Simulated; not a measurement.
# What PBE and PBE0 cost for PtS3

PtS3 has 4 atoms, and is taken here as neutral and with spin multiplicity 1. A run at the PBE0-D4/def2-TZVPD level (181 basis functions) took 5.5 s, on 2 threads of an Arm Neoverse V2, building on an earlier run. Every run below took under ten seconds.

Neighbour distances: Pt–S 2.14 to 2.42 Å, S–S 2.08 Å. Single points, computed with an electronic-structure code. Settings: def2-TZVPD (181 functions); no search from other starts; core potential; started from an earlier run. Each one ran with 2 threads of an Arm Neoverse V2.

| Method | Energy (hartree) | HOMO–LUMO gap (eV) | Wall time |
| --- | --- | --- | --- |
| PBE-D4 | −1313.56351 | – | 3.6 s |
| r²SCAN-D4 | −1313.97484 | – | 8.0 s |
| PBE0-D4 | −1313.55763 | 1.15 | 5.5 s |

No ratio to PBE-D4 is drawn for r²SCAN-D4 or PBE0-D4, because of a start from an earlier run.

The PBE0-D4 run was launched with `dft run in.yaml --threads 2 --pin off --events-out ev --progress --plain --max-ram 4352MiB`.

Times are wall-clock times, each measured once on a shared host, where other jobs can slow it. The program was a development build of December 2026, and later builds may differ in speed. The results hold for the settings shown, and need not be converged.
